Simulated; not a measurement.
# The cost of calculations on Ru28HO

The system is a slab of composition Ru28HO. A relaxation of the atoms at the r²SCAN level (30 atoms, 8×8×1 k mesh) took 4.1 min, on 8 threads of an Intel Xeon Platinum 8488C (Sapphire Rapids).

Starting cell: 30 atoms, edges of 5.412, 5.412 and 30.246 Å, angles of 90°, 90° and 60°. Relaxations of the atoms, run with an electronic-structure code. Further output: fields on a grid and field gradients. Settings: an 8×8×1 k mesh; no spin polarisation.
- LDA (plane waves to 420 eV with PAW): 4.3 min on 8 threads of an Arm Neoverse V2; no gap
- PBE (plane waves to 420 eV with PAW; also DOS): 4.2 min on 8 threads of an Arm Neoverse V1; no gap
- r²SCAN (plane waves to 500 eV with PAW): 4.1 min on 8 threads of an Intel Xeon Platinum 8488C (Sapphire Rapids); no gap

No ratio to PBE is drawn for r²SCAN, since the runs differ in hardware and settings.

The r²SCAN run was launched with `dft run input.yaml --threads 8 --pin off --max-ram 20480MiB --backend cpu --events-out ev --progress --plain --runs-dir out`.

Times are wall-clock times, each measured once on a shared host, where other jobs can slow it. The times of the program are those of a development build of December 2026. Results belong to these settings; their convergence is not shown here.
